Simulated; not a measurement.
LiZn32O32 at 2 levels of theory: results, times and hardware

The system is a supercell of composition LiZn32O32 with a charge of +1 per cell. A run at the HSE06 level (65 atoms, 1×1×1 shifted k mesh) needed 15 s, on one NVIDIA GB200 GPU and 8 threads of an Arm Neoverse V2. Every run below took under a minute.

Cell: 65 atoms, edges of 9.097 Å, angles of 90°, 11.58 Å³ per atom. Single point with forces, populations and analysis of states, computed with an electronic-structure code. Settings: plane waves to 420 eV with PAW; a 1×1×1 shifted k mesh; no spin polarisation; symmetry off. HSE06 took 15 s on one NVIDIA GB200 GPU and 8 threads of an Arm Neoverse V2. Result: gap 3.58 eV, largest force 0.122 eV/Å.

Starting cell: 65 atoms, edges of 9.097 Å, angles of 90°, 11.58 Å³ per atom. Its atoms' positions may differ from those above. Relaxation of the atoms, run with an electronic-structure code. Further output: populations. Settings: plane waves to 420 eV with PAW; a 1×1×1 shifted k mesh; no spin polarisation; symmetry off. PBEsol took 4.0 s on one NVIDIA GB200 GPU and 8 threads of an Arm Neoverse V2. Result: gap 1.84 eV.

The HSE06 run was launched with:
    dft run in.yaml --threads 8 --pin off --max-ram 118750MiB --runs-dir r --events-out ev --progress --plain --backend cuda --devices 0, --max-vram 170GiB

Times are wall-clock times, each measured once on a shared host, where other jobs can slow it. Other jobs may have used the GPU too. The times of the program are those of a development build of December 2026. Gaps lie between the cell's highest filled and lowest empty level on the k mesh. Results belong to these settings; their convergence is not shown here.
